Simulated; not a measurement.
# Timings for C4H6BrF: r²SCAN, CCSD(T) and more

C4H6BrF (SMILES C=C(F)CCBr) has 12 atoms, and is taken here as neutral and with spin multiplicity 1. A run at the CCSD(T)/def2-SVP level (132 basis functions) needed 17 s, on 4 threads of an Intel Xeon Platinum 8259CL (Cascade Lake).

Neighbour distances: C–Br 1.96 Å, C–F 1.36 Å, C–C 1.34 to 1.53 Å, C–H 1.10 to 1.11 Å. Single points, computed with an electronic-structure code. Each one ran with 4 threads of an Intel Xeon Platinum 8259CL (Cascade Lake).
- MP2 (def2-TZVPP, 287 functions; 14 frozen orbitals): 6.9 s; energy −2828.08726 hartree, correlation energy −1.18822 hartree
- CCSD(T) (def2-SVP, 132 functions; 14 frozen orbitals): 17 s; energy −2827.32215 hartree, correlation energy −1.03664 hartree

No ratio is drawn from the two times, since the runs differ in settings.

Another geometry was used too. Neighbour distances: C–Br 1.95 Å, C–F 1.36 Å, C–C 1.32 to 1.52 Å, C–H 1.07 to 1.09 Å. Single point, run with an electronic-structure code. Settings: def2-SVP (132 functions); no search from other starts. r²SCAN-D4 took 1.4 s on 4 threads of an Intel Xeon Platinum 8259CL (Cascade Lake). Result: energy −2829.36188 hartree.

The CCSD(T)/def2-SVP run was launched with `dft run input.yaml --threads 4 --pin off --max-ram 7830MiB --events-out events.jsonl --progress --plain --runs-dir runs`.

Times are wall-clock times, each measured once on a host shared with other jobs, which makes it rough. The times of the program are those of a development build of December 2026. Unless noted, its times include a search for a lower state from other starts. The results hold for the settings shown, and need not be converged.
